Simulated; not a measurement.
# C4H8OSi: results and run times by method

C4H8OSi (SMILES OC=CC=C[SiH3]) has 14 atoms, and is taken here as neutral and with spin multiplicity 1. A run at the CCSD(T)/def2-SVP level (128 basis functions) needed 12 s, on 2 threads of an Intel Xeon 6975P-C (Granite Rapids). Every run below took under a minute.

Neighbour distances include: Si–C 1.86 Å, C–O 1.35 Å, C–C 1.35 to 1.45 Å, Si–H 1.49 to 1.50 Å. Single points, computed with an electronic-structure code. Hardware for each run: 2 threads of an Intel Xeon 6975P-C (Granite Rapids).

| Method | Basis | Energy (hartree) | Correlation energy (hartree) | Wall time | Notes |
| --- | --- | --- | --- | --- | --- |
| MP2 | def2-TZVPP (309 functions) | −520.99152 | −1.00661 | 8.7 s | 10 frozen orbitals |
| CCSD(T) | def2-SVP (128 functions) | −520.52534 | −0.90774 | 12 s | 10 frozen orbitals |

No ratio is drawn from the two times, since the runs differ in settings.

Another geometry was used too. Neighbour distances include: Si–C 1.87 Å, C–O 1.35 Å, C–C 1.34 to 1.44 Å, Si–H 1.46 to 1.47 Å. Single point, run with an electronic-structure code. Settings: def2-SVP (128 functions); no search from other starts. r²SCAN-D4 took 1.6 s on 2 threads of an Intel Xeon 6975P-C (Granite Rapids). Result: energy −521.48447 hartree, HOMO–LUMO gap 3.97 eV.

The CCSD(T)/def2-SVP run was launched with `dft run input.yaml --threads 2 --pin off --max-ram 5220MiB --events-out events.jsonl --progress --plain --runs-dir runs`.

Times are wall-clock times, each measured once on a host shared with other jobs, which makes it rough. The program was a development build of December 2026, and later builds may differ in speed. Unless noted, its times include a search for a lower state from other starts. The results hold for the settings shown, and need not be converged.
